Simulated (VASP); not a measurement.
# Co4O4 at 2 levels of theory: results, times and hardware

The system is a slab of composition Co4O4. A run at the r²SCAN level (8 atoms, 8×8×3 k mesh) finished in 1.8 h in VASP, with 1 MPI rank on an Intel Xeon (Emerald Rapids).

Cell: 8 atoms, edges of 4.260, 4.260 and 14.130 Å, angles of 90°. Single point with forces, stress and populations, computed with VASP 6.6.1. Settings: plane waves to 580 eV with PAW (Co, O); an 8×8×3 k mesh; spin-polarised. r²SCAN took 1.8 h with 1 MPI rank on an Intel Xeon (Emerald Rapids). Result: gap 0.31 eV, largest force 0.018 eV/Å.

The time of r²SCAN includes a first step with PBE, which took 44 min.

Another structure of this composition: 8 atoms, edges of 3.167, 3.167 and 25.669 Å, angles of 90°, 90° and 120°. Single point with forces, stress and populations, computed with VASP 6.6.1. Settings: plane waves to 520 eV with PAW (Co, O); a 9×9×1 k mesh; spin-polarised. PBE took 8.5 min with 1 MPI rank on an Intel Xeon Platinum 8488C (Sapphire Rapids). Result: no gap, largest force 1.888 eV/Å, net moment 1.39 μB.

The forces show that the atoms are well away from equilibrium.

Each step of the r²SCAN run was launched with `mpirun -np 1 vasp_std > vasp.out`.

Each time is the wall time of a single run on a host shared with other jobs, which makes it rough. Gaps lie between the cell's highest filled and lowest empty level on the k mesh. The results hold for the settings shown, and need not be converged.
